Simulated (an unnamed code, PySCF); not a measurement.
# How long does CCSD(T) take for C3BN3?

C3BN3 has 7 atoms, and is taken here as neutral and with spin multiplicity 1. A run at the CCSD(T)/def2-TZVPP level (217 basis functions) took 18 s in the unnamed code, on one NVIDIA H100 GPU and 2 threads of an AMD EPYC 7R13 (Zen 3), building on an earlier run.

Neighbour distances: C–N 1.16 Å, B–C 1.53 Å. Single points, computed with the unnamed code. Settings: no search from other starts; started from an earlier run.

| Method | Basis | Energy (hartree) | Correlation energy (hartree) | HOMO–LUMO gap (eV) | Wall time | Hardware | Notes |
| --- | --- | --- | --- | --- | --- | --- | --- |
| PBE-D4 | def2-TZVP (217 functions) | −303.13356 | – | 3.54 | 2.3 s | 2 threads, AMD EPYC 7R13 (Zen 3) |  |
| r²SCAN-D4 | def2-TZVP (217 functions) | −303.31774 | – | 3.95 | 3.3 s | 2 threads, AMD EPYC 7R13 (Zen 3) |  |
| HF | def2-TZVP (217 functions) | −301.73062 | – | 12.39 | 2.4 s | 2 threads, AMD EPYC 7R13 (Zen 3) |  |
| B3LYP-D4 | def2-TZVP (217 functions) | −303.50710 | – | 5.27 | 3.4 s | 2 threads, AMD EPYC 7R13 (Zen 3) |  |
| HSE06-D4 | def2-TZVP (217 functions) | −303.10845 | – | 4.92 | 4.1 s | 2 threads, AMD EPYC 7R13 (Zen 3) |  |
| PBE0-D4 | def2-TZVP (217 functions) | −303.12394 | – | 5.70 | 4.8 s | 2 threads, AMD EPYC 7R13 (Zen 3) | also forces |
| MP2 | def2-TZVP (217 functions) | −302.81288 | −1.08225 | – | 4.7 s | 2 threads, AMD EPYC 7R13 (Zen 3) | 7 frozen orbitals |
| RPA@PBE | def2-TZVP (217 functions) | −303.31366 | −1.65098 | – | 6.0 s | 2 threads, AMD EPYC 7R13 (Zen 3) | 7 frozen orbitals |
| CCSD(T) | def2-TZVPP (217 functions) | −302.87299 | −1.14236 | – | 18 s | 1 × NVIDIA H100 + 2 threads, AMD EPYC 7R13 (Zen 3) | 7 frozen orbitals |

No ratio to PBE-D4/def2-TZVP is drawn for the higher levels, because of different hardware or settings or a start from an earlier run. A busy host probably lengthened the run of CCSD(T)/def2-TZVPP.

Neighbour distances: C–N 1.16 Å, B–C 1.53 Å. NMR calculations, run with PySCF 2.14.0 (with in-house routines). Settings: pcSseg-2 (252 functions); density fitting. Each run used 1 thread of an Arm Neoverse V1.

| Method | Mean C shielding (ppm) | HOMO–LUMO gap (eV) |
| --- | --- | --- |
| BP86 | 46.8 | 3.56 |
| B3LYP | 48.4 | 5.28 |

The CCSD(T)/def2-TZVPP run was launched with `dft run in.yaml --threads 2 --pin off --events-out ev --progress --plain --max-ram 32768MiB --backend cuda --devices 0, --max-vram 18GiB`.

Times are wall-clock times, each measured once on a host shared with other jobs, which makes it rough. Other jobs may have used the GPU too. The times of the unnamed code are those of a development build of December 2026. The results hold for the settings shown, and need not be converged.
